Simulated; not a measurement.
# What PBE and PBE0 cost for TlF

The system is a crystal of composition TlF. A run at the PBE0 level (8 atoms, 4×4×4 k mesh) finished in 5.1 min, on 2 threads of an Arm Neoverse N1. Every run below took under ten minutes.

Starting cell: 8 atoms, space group Pbcm, edges of 6.136, 5.561 and 5.044 Å, angles of 90°, 21.52 Å³ per atom. Relaxations of cell and atoms, computed with an electronic-structure code. Settings: no spin polarisation.
- PBE (plane waves to 420 eV with PAW; 4×4×6 mesh): 4.7 min on 1 thread of an Arm Neoverse V2; relaxed volume 25.82 Å³/atom, gap 3.44 eV
- PBEsol (plane waves to 420 eV with PAW; 4×4×4 mesh): 39 s on 4 threads of an Arm Neoverse V1; relaxed volume 21.11 Å³/atom, gap 3.08 eV
- r²SCAN (plane waves to 500 eV with PAW; 4×4×6 mesh): 2.4 min on 1 thread of an Arm Neoverse V2; relaxed volume 21.86 Å³/atom, gap 3.46 eV

No ratio to PBE is drawn for r²SCAN, since the runs differ in settings.

Another cell: 8 atoms, space group Pbcm, edges of 6.219, 5.594 and 5.035 Å, angles of 90°, 21.89 Å³ per atom. Single point with forces, stress, DOS, Bader charges, populations and fields on a grid, run with an electronic-structure code. Settings: plane waves to 420 eV with PAW (an earlier set); a 4×4×4 k mesh; no spin polarisation. PBE0 took 5.1 min on 2 threads of an Arm Neoverse N1. Result: gap 4.72 eV, pressure 1.2 GPa, largest force 0.019 eV/Å.

The PBE0 run was launched with `dft run input.yaml --threads 2 --pin off --max-ram 5632MiB --backend cpu --events-out ev --progress --plain --runs-dir out`.

Each time is the wall time of a single run on a shared host, where other jobs can slow it. The program was a development build of December 2026, and later builds may differ in speed. Gaps are read on the k mesh, which can miss the band edges. Results belong to these settings; their convergence is not shown here.
